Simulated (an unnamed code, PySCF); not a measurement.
# How long does CCSD(T) take for C5H9NOSi?

C5H9NOSi (SMILES Cn1cccc1O[SiH3]) has 17 atoms, and is taken here as neutral and with spin multiplicity 1. A run at the CCSD(T)/def2-SVP level (161 basis functions) finished in 88 s in the unnamed code, on 4 threads of an Arm Neoverse N1.

Neighbour distances include: Si–O 1.68 Å, C–O 1.35 Å, C–N 1.37 to 1.45 Å, C–C 1.38 to 1.43 Å. Single points, run with the unnamed code. Hardware for each run: 4 threads of an Arm Neoverse N1.

| Method | Basis | Energy (hartree) | Correlation energy (hartree) | Wall time | Notes |
| --- | --- | --- | --- | --- | --- |
| MP2 | def2-TZVPP (385 functions) | −614.34135 | −1.37239 | 21 s | 12 frozen orbitals |
| CCSD(T) | def2-SVP (161 functions) | −613.71744 | −1.21677 | 88 s | 12 frozen orbitals |

No ratio is drawn from the two times, since the runs differ in settings.

Another geometry was used too. Neighbour distances include: Si–O 1.63 Å, C–O 1.34 Å, C–N 1.36 to 1.44 Å, C–C 1.37 to 1.41 Å. TDDFT calculation with polarisability and fields on a grid, computed with PySCF 2.14.0 (with in-house routines). Settings: def2-SVPD (239 functions); density fitting; PBE0 (6 singlets and 2 triplets). Result: lowest singlet excitation 4.67 eV, HOMO–LUMO gap 5.69 eV.

Neighbour distances include: Si–O 1.63 Å, C–O 1.34 Å, C–N 1.36 to 1.44 Å, C–C 1.37 to 1.41 Å. Single point, run with the unnamed code. Settings: def2-SVP (161 functions); no search from other starts. r²SCAN-D4 took 3.9 s on 4 threads of an Arm Neoverse N1. Result: energy −614.88043 hartree.

The CCSD(T)/def2-SVP run was launched with `dft run input.yaml --threads 4 --pin off --max-ram 7830MiB --events-out events.jsonl --progress --plain --runs-dir runs`.

Each time is the wall time of a single run on a host shared with other jobs, which makes it rough. The times of the unnamed code are those of a development build of December 2026. Unless noted, its times include a search for a lower state from other starts. The results hold for the settings shown, and need not be converged.
